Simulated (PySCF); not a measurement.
# What LDA and CAM-B3LYP cost for C7H8S2

C7H8S2 (SMILES CSc1cccc(S)c1) has 17 atoms, and is taken here as neutral and with spin multiplicity 1. An NMR calculation at the CAM-B3LYP/6-31G* level (150 basis functions) took 31 s in PySCF, on 1 thread of an Arm Neoverse V2. Every run below took under a minute.

Neighbour distances: C–S 1.76 to 1.81 Å, C–C 1.38 to 1.39 Å, S–H 1.33 Å, C–H 1.08 to 1.09 Å. NMR calculation with field gradients and fields on a grid, computed with PySCF 2.14.0 (with in-house routines). Settings: 6-31G* (150 functions); density fitting. CAM-B3LYP took 31 s on 1 thread of an Arm Neoverse V2. Result: mean C shielding 86.5 ppm, mean H shielding 27.88 ppm, HOMO–LUMO gap 8.23 eV.

Another geometry was used too. Neighbour distances: C–S 1.75 to 1.81 Å, C–C 1.39 Å, S–H 1.33 Å, C–H 1.08 to 1.09 Å. NMR calculation, run with PySCF 2.14.0 (with in-house routines). Settings: def2-SVP (174 functions); density fitting. LDA took 24 s on 1 thread of an Arm Neoverse V2. Result: mean C shielding 82.5 ppm, mean H shielding 26.85 ppm, HOMO–LUMO gap 3.79 eV.

Times are wall-clock times, each measured once on a host shared with other jobs, which makes it rough. Results belong to these settings; their convergence is not shown here.
